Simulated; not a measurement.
How long does CCSD(T) take for C5H9NSe?

C5H9NSe (SMILES N=C1CCC([SeH])C1) has 16 atoms, and is taken here as neutral and with spin multiplicity 1. A run at the CCSD(T)/def2-SVP level (161 basis functions) finished in 63 s, on 4 threads of an Arm Neoverse V2. Every run below took under five minutes.

Neighbour distances include: C–Se 1.97 Å, C–N 1.27 Å, C–C 1.52 to 1.53 Å, Se–H 1.47 Å. Single points, run with an electronic-structure code. Hardware for each run: 4 threads of an Arm Neoverse V2.

Method   Basis                       Energy (hartree)  Correlation energy (hartree)  Wall time  Notes
MP2      def2-TZVPP (360 functions)  −2650.26099       −1.31321                      13 s       15 frozen orbitals
CCSD(T)  def2-SVP (161 functions)    −2649.56293       −1.18875                      63 s       15 frozen orbitals

No cost ratio is given, since the runs differ in settings.

Another geometry was used too. Neighbour distances include: C–Se 2.00 Å, C–N 1.25 Å, C–C 1.50 to 1.53 Å, Se–H 1.45 Å. Single point, computed with an electronic-structure code. Settings: def2-SVP (161 functions); no search from other starts. r²SCAN-D4 took 2.3 s on 4 threads of an Arm Neoverse V2. Result: energy −2651.60751 hartree.

The CCSD(T)/def2-SVP run was launched with:
    dft run input.yaml --threads 4 --pin off --max-ram 7830MiB --events-out events.jsonl --progress --plain --runs-dir runs

Each time is the wall time of a single run on a shared host, where other jobs can slow it. The times of the program are those of a development build of December 2026. Unless noted, its times include a search for a lower state from other starts. The results hold for the settings shown, and need not be converged.
